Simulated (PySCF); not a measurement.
# How long does B3LYP take for SiAsH5O?

SiAsH5O has 8 atoms, and is taken here with a charge of −1 and with spin multiplicity 2. A run at the B3LYP-D3(BJ)/ma-def2-TZVP level (158 basis functions) needed 16 s in PySCF, on 1 thread of an Arm Neoverse N1. Every run below took under a minute.

Neighbour distances include: Si–As 2.39 Å, Si–O 1.67 Å, As–H 1.54 Å, Si–H 1.48 to 1.49 Å. Single points, computed with PySCF 2.14.0 (with in-house routines). Settings: unrestricted; density fitting. Each one ran with 1 thread of an Arm Neoverse N1.

| Method | Basis | Energy (hartree) | Wall time |
| --- | --- | --- | --- |
| BP86 | 6-31G* (74 functions) | −2603.55603 | 7.9 s |
| B3LYP-D3(BJ) | ma-def2-TZVP (158 functions) | −2603.75110 | 16 s |

No cost ratio is given, since the runs differ in settings. The highest filled level lies above zero in at least one run, where the extra charge is then held only by the finite basis.

Each time is the wall time of a single run on a host shared with other jobs, which makes it rough. The results hold for the settings shown, and need not be converged.
